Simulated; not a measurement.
# What HF and r²SCAN cost for AlSnGeH5F

AlSnGeH5F has 9 atoms, and is taken here with a charge of +1 and with spin multiplicity 1. A run at the r²SCAN-D4/def2-SVP level (115 basis functions) needed 3.6 s, on 2 threads of an Arm Neoverse V2. Every run below took under ten seconds.

Neighbour distances include: Ge–F 2.08 Å, Al–F 1.78 Å, Sn–H 2.01 Å, Ge–H 1.63 Å. No bond of normal length joins AlGeH4F and SnH, which come within 2.73 Å. Single points, run with an electronic-structure code. Each one ran with 2 threads of an Arm Neoverse V2.

| Method | Basis | Energy (hartree) | HOMO–LUMO gap (eV) | Wall time | Notes |
| --- | --- | --- | --- | --- | --- |
| r²SCAN-D4 | def2-SVP (115 functions) | −2635.83817 | 1.33 | 3.6 s | no search from other starts; core potential |
| HF | STO-3G (64 functions) | −8354.66899 | – | 0.70 s |  |

No cost ratio is given, since the runs differ in settings.

The r²SCAN-D4/def2-SVP run was launched with `dft run input.yaml --threads 2 --pin off --max-ram 4350MiB --events-out events.jsonl --progress --plain --runs-dir runs`.

Each time is the wall time of a single run on a shared host, where other jobs can slow it. The times of the program are those of a development build of December 2026. Unless noted, its times include a search for a lower state from other starts. Results belong to these settings; their convergence is not shown here.
